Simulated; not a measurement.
# What PBE and HSE06 cost for Ga22Al41GeN64

The system is a supercell of composition Ga22Al41GeN64 with a charge of +1 per cell. A relaxation of the atoms at the HSE06 level (128 atoms, 1×1×1 k mesh) finished in 2.4 min, on 16 threads of an Intel Xeon 6975P-C (Granite Rapids).

Starting cell: 128 atoms, edges of 12.556, 12.556 and 10.104 Å, angles of 90°, 90° and 120°, 10.78 Å³ per atom. Relaxation of the atoms, computed with an electronic-structure code. Further output: field gradients. Settings: plane waves to 420 eV with PAW; a 1×1×1 k mesh; no spin polarisation. HSE06 took 2.4 min on 16 threads of an Intel Xeon 6975P-C (Granite Rapids). Result: gap 4.57 eV.

Starting cell: 128 atoms, edges of 12.556, 12.556 and 10.104 Å, angles of 90°, 90° and 120°, 10.78 Å³ per atom. Its atoms' positions may differ from those above. Relaxation of the atoms, computed with an electronic-structure code. Settings: plane waves to 420 eV with PAW; a 1×1×1 k mesh; no spin polarisation. PBE took 64 s on 16 threads of an Intel Xeon at 2.5 GHz (Skylake/Cascade Lake). Result: gap 3.20 eV.

The HSE06 run was launched with `dft run input.yaml --threads 16 --pin off --max-ram 45056MiB --backend cpu --events-out ev --progress --plain --runs-dir out`.

Each time is the wall time of a single run on a shared host, where other jobs can slow it. The times of the program are those of a development build of December 2026. Gaps lie between the cell's highest filled and lowest empty level on the k mesh. Results belong to these settings; their convergence is not shown here.
